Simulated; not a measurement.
# Timings for Hf32NHO63: PBE, HSE06 and more

The system is a supercell of composition Hf32NHO63 with a charge of +1 per cell. A run at the HSE06 level (97 atoms, 1×1×1 k mesh) needed 76 s, on one NVIDIA H100 GPU and 4 threads of an AMD EPYC 7R13 (Zen 3), building on an earlier run. Every run below took under five minutes.

Cell: 97 atoms, edges of 10.323, 10.425 and 10.705 Å, angles of 90°, 99.7° and 90°, 11.71 Å³ per atom. Single points with forces, run with an electronic-structure code. Settings: spin-polarised; total moment held. Each one ran with one NVIDIA H100 GPU and 4 threads of an AMD EPYC 7R13 (Zen 3).

| Method | Basis | k mesh | Gap (eV) | Largest force (eV/Å) | Net moment (μB) | Wall time | Notes |
| --- | --- | --- | --- | --- | --- | --- | --- |
| PBE | PAW (an earlier set), 420 eV | 2×2×2 shifted | 0.73 | 0.050 | 1.00 | 38 s | started from an earlier run; also populations, field gradients and analysis of states |
| r²SCAN | PAW (an earlier set), 500 eV | 1×1×1 | 1.18 | 0.334 | 1.00 | 6.9 s |  |
| HSE06 | PAW (an earlier set), 420 eV | 1×1×1 | 2.19 | 0.536 | 1.00 | 76 s | started from an earlier run; also populations, field gradients and analysis of states |

No ratio to PBE is drawn for r²SCAN or HSE06, since the runs differ in settings.

Times are wall-clock times, each measured once on a shared host, where other jobs can slow it. Other jobs may have used the GPU too. The program was a development build of December 2026, and later builds may differ in speed. With spin, its times can include a search for a lower state. Gaps lie between the cell's highest filled and lowest empty level on the k mesh. Results belong to these settings; their convergence is not shown here.
